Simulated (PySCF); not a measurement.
# What RPA@PBE and G₀W₀@PBE0 cost for VH3SO3

The system is VH3SO3 in a periodic box. A run at the G₀W₀@PBE0 level (8 atoms, 1×1×1 k mesh) finished in 44 s in PySCF, on 2 threads of an Intel Xeon at 2.7 GHz, building on an earlier run. Every run below took under five minutes.

Cell: 8 atoms, edges of 13.000, 13.000 and 12.000 Å, angles of 90°. Single points, run with PySCF 2.14.0. Settings: Gaussian basis def2-svp (all-electron); a 1×1×1 k mesh; no spin polarisation; integrals read from an earlier run. Each run used 2 threads of an Intel Xeon at 2.7 GHz.

| Method | Gap (eV) | Correlation energy (eV/atom) | Wall time | Notes |
| --- | --- | --- | --- | --- |
| RPA@PBE | – | −5.692 | 69 s | 13 frozen bands; time includes a second solve with a finite-size correction |
| G₀W₀@PBE0 | 8.82 | – | 44 s | 13 frozen bands |

No ratio is drawn from the two times, because of a start from an earlier run. The 8.82 eV of G₀W₀@PBE0 is a quasiparticle gap; its starting point has 4.95 eV.

The G₀W₀@PBE0 run was launched with `OMP_NUM_THREADS=2 python -u run.py > log`.

Times are wall-clock times, each measured once on a shared host, where other jobs can slow it. Gaps lie between the cell's highest filled and lowest empty level on the k mesh. Results belong to these settings; their convergence is not shown here.
